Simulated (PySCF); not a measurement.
C3H2O2 at 2 levels of theory: results, times and hardware

C3H2O2 (SMILES O=[C][C+]=CO) has 7 atoms, and is taken here with a charge of +1 and with spin multiplicity 2. A run at the PBE0-D3(BJ)/pcseg-2 level (178 basis functions) needed 9.1 s in PySCF, on 1 thread of an Intel Xeon at 2.6 GHz. Every run below took under ten seconds.

Neighbour distances: C–O 1.14 to 1.28 Å, C–C 1.31 to 1.35 Å, O–H 0.97 Å, C–H 1.11 Å. Single points, run with PySCF 2.14.0 (with in-house routines). Settings: unrestricted; density fitting. Each one ran with 1 thread of an Intel Xeon at 2.6 GHz.

Method       Basis                      Energy (hartree)  Wall time
B97-2        def2-TZVP (167 functions)  −265.58578        8.3 s
PBE0-D3(BJ)  pcseg-2 (178 functions)    −265.38047        9.1 s

No cost ratio is given, since the runs differ in settings.

Each time is the wall time of a single run on a shared host, where other jobs can slow it. The results hold for the settings shown, and need not be converged.
